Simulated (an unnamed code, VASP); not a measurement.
# The cost of calculations on Be64C32H

The system is a supercell of composition Be64C32H with a charge of +1 per cell. A run at the HSE06 level (97 atoms, 1×1×1 shifted k mesh) needed 29 s in the unnamed code, on one NVIDIA H100 GPU and 2 threads of an AMD EPYC 7R13 (Zen 3).

Cell: 97 atoms, edges of 8.621 Å, angles of 90°, 6.61 Å³ per atom. Single point with forces, populations and analysis of states, computed with the unnamed code. Settings: plane waves to 420 eV with PAW; a 1×1×1 shifted k mesh; no spin polarisation; symmetry off. HSE06 took 29 s on one NVIDIA H100 GPU and 2 threads of an AMD EPYC 7R13 (Zen 3). Result: largest force 0.483 eV/Å.

At one k point in this cell, the results of HSE06 may be off.

Cell: 97 atoms, edges of 8.621 Å, angles of 90°, 6.61 Å³ per atom. Its atoms' positions may differ from those above. Single point with forces and stress, run with VASP 6.6.1. Settings: plane waves to 520 eV with PAW (Be, C, H); a 2×2×2 shifted k mesh; no spin polarisation; PBEsol. Result: largest force 4.274 eV/Å.

The forces show that the atoms are well away from equilibrium.

The HSE06 run was launched with `dft run in.yaml --threads 2 --pin off --max-ram 20900MiB --runs-dir r --events-out ev --progress --plain --backend cuda --devices 0, --max-vram 18GiB`.

Times are wall-clock times, each measured once on a host shared with other jobs, which makes it rough. Other jobs may have used the GPU too. The times of the unnamed code are those of a development build of December 2026. The 1×1×1 mesh is coarse, and a denser one would cost more. Results belong to these settings; their convergence is not shown here.
